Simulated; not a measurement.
# Ca3CdO: results and run times by method

The system is a crystal of composition Ca3CdO. A relaxation of cell and atoms at the r²SCAN level (5 atoms, 8×8×8 k mesh) finished in 55 s, on 1 thread of an Arm Neoverse V2. Every run below took under a minute.

Starting cell: 5 atoms, space group Pm-3m, edges of 4.828 Å, angles of 90°, 22.51 Å³ per atom. Relaxation of cell and atoms, run with an electronic-structure code. Settings: plane waves to 500 eV with PAW; an 8×8×8 k mesh; no spin polarisation. r²SCAN took 55 s on 1 thread of an Arm Neoverse V2. Result: relaxed volume 23.11 Å³/atom, no gap.

Starting cell: 5 atoms, space group Pm-3m, edges of 4.791 Å, angles of 90°, 21.99 Å³ per atom. Relaxation of cell and atoms, computed with an electronic-structure code. Settings: plane waves to 420 eV with PAW; an 8×8×8 k mesh; no spin polarisation. PBEsol took 15 s on 1 thread of an Intel Xeon 6975P-C (Granite Rapids). Result: relaxed volume 22.48 Å³/atom, no gap.

The r²SCAN run was launched with `dft run input.yaml --threads 1 --pin off --max-ram 2560MiB --backend cpu --events-out ev --progress --plain --runs-dir out`.

Times are wall-clock times, each measured once on a shared host, where other jobs can slow it. The times of the program are those of a development build of December 2026. The results hold for the settings shown, and need not be converged.
